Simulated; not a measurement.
# CH7ClN2Zr at 8 levels of theory: results, times and hardware

CH7ClN2Zr has 12 atoms, and is taken here with a charge of +1 and with spin multiplicity 2. A run at the CCSD(T)/def2-TZVPP level (289 basis functions) finished in 25 s, on one NVIDIA H100 GPU and 2 threads of an AMD EPYC 7R13 (Zen 3). Every run below took under a minute.

Neighbour distances include: Zr–Cl 2.38 Å, Zr–N 2.02 Å, Zr–C 2.22 Å, N–H 1.01 Å. Single points, computed with an electronic-structure code. Settings: unrestricted; core potential. Each run used one NVIDIA H100 GPU and 2 threads of an AMD EPYC 7R13 (Zen 3).

| Method | Basis | Energy (hartree) | Correlation energy (hartree) | Wall time | Notes |
| --- | --- | --- | --- | --- | --- |
| PBE-D4 | def2-TZVPP (289 functions) | −658.64682 | – | 7.0 s |  |
| r²SCAN-D4 | def2-TZVPP (289 functions) | −658.91207 | – | 10 s |  |
| B3LYP-D4 | def2-TZVPP (289 functions) | −659.04745 | – | 6.0 s |  |
| PBE0-D4 | def2-TZVPP (289 functions) | −658.65215 | – | 5.5 s |  |
| ωB97M-V | def2-TZVPP (289 functions) | −658.79368 | – | 10 s |  |
| B2PLYP | def2-TZVPP (289 functions) | −658.63588 | – | 9.0 s | 8 frozen orbitals |
| MP2 | def2-QZVPP (532 functions) | −658.05261 | −1.21020 | 12 s | 8 frozen orbitals |
| CCSD(T) | def2-TZVPP (289 functions) | −658.01913 | −1.20084 | 25 s | 8 frozen orbitals |

No ratio to PBE-D4/def2-TZVPP is drawn for the higher levels, because of different settings or searches for a lower state.

The CCSD(T)/def2-TZVPP run was launched with `dft run in.yaml --threads 2 --pin off --events-out ev --progress --plain --max-ram 22528MiB --backend cuda --devices 0, --max-vram 18GiB`.

Each time is the wall time of a single run on a host shared with other jobs, which makes it rough. Other jobs may have used the GPU too. The program was a development build of December 2026, and later builds may differ in speed. Unless noted, its times include a search for a lower state from other starts. The results hold for the settings shown, and need not be converged.
